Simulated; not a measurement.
# CCl2Sn at 2 levels of theory: results, times and hardware

CCl2Sn (SMILES Cl[C]#[Sn][Cl]) has 4 atoms, and is taken here as neutral and with spin multiplicity 3, which need not be its ground state. A run at the CCSD(T)/def2-TZVPP level (165 basis functions) finished in 6.1 min, on 2 threads of an Intel Xeon at 2.5 GHz (Skylake/Cascade Lake). Every run below took under ten minutes.

Neighbour distances: Sn–Cl 2.44 Å, Sn–C 2.22 Å, C–Cl 1.70 Å. Single points, run with an electronic-structure code. Settings: unrestricted; core potential. Hardware for each run: 2 threads of an Intel Xeon at 2.5 GHz (Skylake/Cascade Lake).
- PBE0 (def2-TZVPD, 185 functions; also forces): 17 s; energy −1172.45012 hartree, dipole 3.32 D
- CCSD(T) (def2-TZVPP, 165 functions; 15 frozen orbitals): 6.1 min; energy −1171.07744 hartree, correlation energy −0.84940 hartree

No cost ratio is given, since the runs differ in settings.

The CCSD(T)/def2-TZVPP run was launched with `dft run input.yaml --threads 2 --pin off --max-ram 4350MiB --events-out events.jsonl --progress --plain --runs-dir runs`.

Each time is the wall time of a single run on a shared host, where other jobs can slow it. The times of the program are those of a development build of December 2026. Unless noted, its times include a search for a lower state from other starts. Results belong to these settings; their convergence is not shown here.
